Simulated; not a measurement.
# Timings for CH2NaPSn: HF and r²SCAN

CH2NaPSn has 6 atoms, and is taken here as neutral and with spin multiplicity 1. A run at the r²SCAN-D4/def2-SVP level (83 basis functions) finished in 1.8 s, on 2 threads of an Arm Neoverse V2.

Neighbour distances include: Sn–P 2.47 Å, Na–Sn 3.53 Å, Sn–C 2.12 Å, Na–P 2.86 Å. Single points, computed with an electronic-structure code. Each run used 2 threads of an Arm Neoverse V2.

| Method | Basis | Energy (hartree) | Wall time | Notes |
| --- | --- | --- | --- | --- |
| r²SCAN-D4 | def2-SVP (83 functions) | −756.95745 | 1.8 s | no search from other starts; core potential |
| HF | STO-3G (52 functions) | −6498.42849 | 0.40 s |  |

No cost ratio is given, since the runs differ in settings.

The r²SCAN-D4/def2-SVP run was launched with `dft run input.yaml --threads 2 --pin off --max-ram 4350MiB --events-out events.jsonl --progress --plain --runs-dir runs`.

Each time is the wall time of a single run on a host shared with other jobs, which makes it rough. The program was a development build of December 2026, and later builds may differ in speed. Unless noted, its times include a search for a lower state from other starts. The results hold for the settings shown, and need not be converged.
